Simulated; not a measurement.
# GaSi2H4Cl: results and run times by method

GaSi2H4Cl (SMILES Cl[SiH2][SiH2][Ga]) has 8 atoms, and is taken here as neutral and with spin multiplicity 1. A run at the CCSD(T)/def2-SVP level (106 basis functions) finished in 4.5 s, on 2 threads of an Intel Xeon 6975P-C (Granite Rapids).

Neighbour distances: Ga–Si 2.66 Å, Si–Cl 2.15 Å, Si–Si 2.33 Å, Si–H 1.49 to 1.51 Å. Single points, run with an electronic-structure code. Hardware for each run: 2 threads of an Intel Xeon 6975P-C (Granite Rapids).
- PBE0 (def2-TZVPD, 222 functions; also forces): 5.7 s; energy −2965.85976 hartree, HOMO–LUMO gap 3.59 eV, dipole 0.96 D
- MP2 (def2-TZVPP, 230 functions; 24 frozen orbitals): 4.8 s; energy −2963.64445 hartree, correlation energy −0.63729 hartree
- CCSD(T) (def2-SVP, 106 functions; 24 frozen orbitals): 4.5 s; energy −2962.98257 hartree, correlation energy −0.58587 hartree

No ratio to PBE0/def2-TZVPD is drawn for MP2/def2-TZVPP or CCSD(T)/def2-SVP, since the runs differ in settings.

The CCSD(T)/def2-SVP run was launched with `dft run input.yaml --threads 2 --pin off --max-ram 4350MiB --events-out events.jsonl --progress --plain --runs-dir runs`.

Each time is the wall time of a single run on a host shared with other jobs, which makes it rough. The program was a development build of December 2026, and later builds may differ in speed. Unless noted, its times include a search for a lower state from other starts. Results belong to these settings; their convergence is not shown here.
